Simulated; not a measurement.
# The cost of calculations on C3H9FOSi

C3H9FOSi (SMILES C[SiH](F)CCO) has 15 atoms, and is taken here as neutral and with spin multiplicity 1. A geometry optimisation at the r²SCANh/6-31G level (76 basis functions) needed 2.4 min, on 1 thread of an Arm Neoverse V1. Every run below took under five minutes.

Neighbour distances at the start include: Si–F 1.59 Å, Si–C 1.83 Å, C–O 1.43 Å, C–C 1.54 Å. Geometry optimisations, run with an electronic-structure code.
- HF (STO-3G, 43 functions; unrestricted): 33 s on 1 thread of an Arm Neoverse V2; energy −574.99157 hartree, dipole 1.37 D
- r²SCANh (6-31G, 76 functions): 2.4 min on 1 thread of an Arm Neoverse V1; energy −584.02871 hartree, dipole 2.15 D

No ratio is drawn from the two times, since the runs differ in hardware and settings.

The r²SCANh/6-31G run was launched with `dft run input.yaml --threads 1 --pin off --max-ram 2048MiB --backend cpu --events-out ev --progress --plain --runs-dir out`.

Each time is the wall time of a single run on a host shared with other jobs, which makes it rough. The program was a development build of December 2026, and later builds may differ in speed. Unless noted, its times include a search for a lower state from other starts. The results hold for the settings shown, and need not be converged.
